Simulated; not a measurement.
# The cost of calculations on CH6ClF3Si3

CH6ClF3Si3 (SMILES FC(F)(F)[SiH2][SiH]([SiH3])Cl) has 14 atoms, and is taken here as neutral and with spin multiplicity 1. A run at the CCSD(T)/def2-SVP level (158 basis functions) needed 3.2 min, on 2 threads of an AMD EPYC (Zen 3). Every run below took under five minutes.

Neighbour distances include: Si–Cl 2.10 Å, Si–Si 2.35 Å, Si–C 1.95 Å, C–F 1.35 to 1.37 Å. Single points, run with an electronic-structure code. Each one ran with 2 threads of an AMD EPYC (Zen 3).
- MP2 (def2-TZVPP, 376 functions; 24 frozen orbitals): 66 s; energy −1667.67205 hartree, correlation energy −1.45666 hartree
- CCSD(T) (def2-SVP, 158 functions; 24 frozen orbitals): 3.2 min; energy −1666.53676 hartree, correlation energy −1.21005 hartree

No cost ratio is given, since the runs differ in settings.

Another geometry was used too. Neighbour distances include: Si–Cl 2.05 Å, Si–Si 2.34 Å, Si–C 1.95 Å, C–F 1.34 to 1.36 Å. Single point, computed with an electronic-structure code. Settings: def2-SVP (158 functions); no search from other starts. r²SCAN-D4 took 11 s on 2 threads of an AMD EPYC (Zen 3). Result: energy −1669.03005 hartree, HOMO–LUMO gap 5.37 eV.

The CCSD(T)/def2-SVP run was launched with `dft run input.yaml --threads 2 --pin off --max-ram 5220MiB --events-out events.jsonl --progress --plain --runs-dir runs`.

Times are wall-clock times, each measured once on a host shared with other jobs, which makes it rough. The program was a development build of December 2026, and later builds may differ in speed. Unless noted, its times include a search for a lower state from other starts. Results belong to these settings; their convergence is not shown here.
